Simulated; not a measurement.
How long does CCSD(T) take for C3H9NS?

C3H9NS (SMILES CCSCN) has 14 atoms, and is taken here as neutral and with spin multiplicity 1. A run at the CCSD(T)/def2-TZVPP level (292 basis functions) took 5.5 min, on 4 threads of an Arm Neoverse V1. Every run below took under ten minutes.

Neighbour distances include: C–S 1.80 to 1.81 Å, C–N 1.45 Å, C–C 1.52 Å, N–H 1.01 Å. Single points, computed with an electronic-structure code. Hardware for each run: 4 threads of an Arm Neoverse V1.

Method     Basis                       Energy (hartree)  Correlation energy (hartree)  HOMO–LUMO gap (eV)  Dipole (D)  Wall time  Notes
PBE-D4     def2-TZVPP (292 functions)  −572.35937        –                             5.23                1.66        3.1 s      also forces
r²SCAN-D4  def2-TZVPP (292 functions)  −572.62444        –                             5.91                1.73        6.0 s      also forces
B3LYP-D4   def2-TZVPP (292 functions)  −572.79929        –                             6.70                1.65        6.5 s      also forces
PBE0-D4    def2-TZVPP (292 functions)  −572.41645        –                             7.27                –           3.8 s
ωB97X-V    def2-TZVPP (292 functions)  −572.64721        –                             11.52               –           9.5 s
B2PLYP     def2-TZVPP (292 functions)  −572.46827        –                             –                   –           7.5 s      9 frozen orbitals
MP2        def2-QZVPP (568 functions)  −571.90331        −0.98847                      –                   –           37 s       9 frozen orbitals
CCSD(T)    def2-TZVPP (292 functions)  −571.91400        −1.01905                      –                   –           5.5 min    9 frozen orbitals

On like hardware and at like settings, r²SCAN-D4/def2-TZVPP took about 1.9 times as long as PBE-D4/def2-TZVPP, and B3LYP-D4/def2-TZVPP about 2.1 times. No ratio to PBE-D4/def2-TZVPP is drawn for the other higher levels, since the runs differ in settings.

The CCSD(T)/def2-TZVPP run was launched with:
    dft run in.yaml --threads 4 --pin off --events-out ev --progress --plain --max-ram 10444MiB

Times are wall-clock times, each measured once on a host shared with other jobs, which makes it rough. The times of the program are those of a development build of December 2026. Unless noted, its times include a search for a lower state from other starts. Results belong to these settings; their convergence is not shown here.
